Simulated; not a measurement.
# How long does CCSD(T) take for C2H4BO?

C2H4BO (SMILES BC=C=[OH+]) has 8 atoms, and is taken here with a charge of +1 and with spin multiplicity 1. A run at the CCSD(T)/def2-TZVPP level (180 basis functions) needed 24 s, on 2 threads of an Intel Xeon at 2.6 GHz. Every run below took under a minute.

Neighbour distances include: C–O 1.23 Å, C–C 1.26 Å, B–C 1.59 Å, O–H 0.98 Å. Single points, run with an electronic-structure code. Settings: def2-TZVPP (180 functions). Hardware for each run: 2 threads of an Intel Xeon at 2.6 GHz.

| Method | Energy (hartree) | Correlation energy (hartree) | HOMO–LUMO gap (eV) | Wall time | Notes |
| --- | --- | --- | --- | --- | --- |
| PBE-D4 | −178.15841 | – | – | 1.4 s |  |
| r²SCAN-D4 | −178.27740 | – | – | 2.1 s |  |
| B3LYP-D4 | −178.39337 | – | – | 2.6 s |  |
| PBE0-D4 | −178.16659 | – | 7.67 | 2.0 s |  |
| ωB97M-V | −178.30683 | – | – | 5.0 s |  |
| CCSD(T) | −178.00304 | −0.67346 | – | 24 s | 4 frozen orbitals |

With matching settings and hardware, r²SCAN-D4 took about 1.6 times as long as PBE-D4, ωB97M-V about 3.7 times and CCSD(T) about 17 times.

The CCSD(T) run was launched with `dft run in.yaml --threads 2 --pin off --events-out ev --progress --plain --max-ram 4352MiB`.

Each time is the wall time of a single run on a shared host, where other jobs can slow it. The times of the program are those of a development build of December 2026. Unless noted, its times include a search for a lower state from other starts. The results hold for the settings shown, and need not be converged.
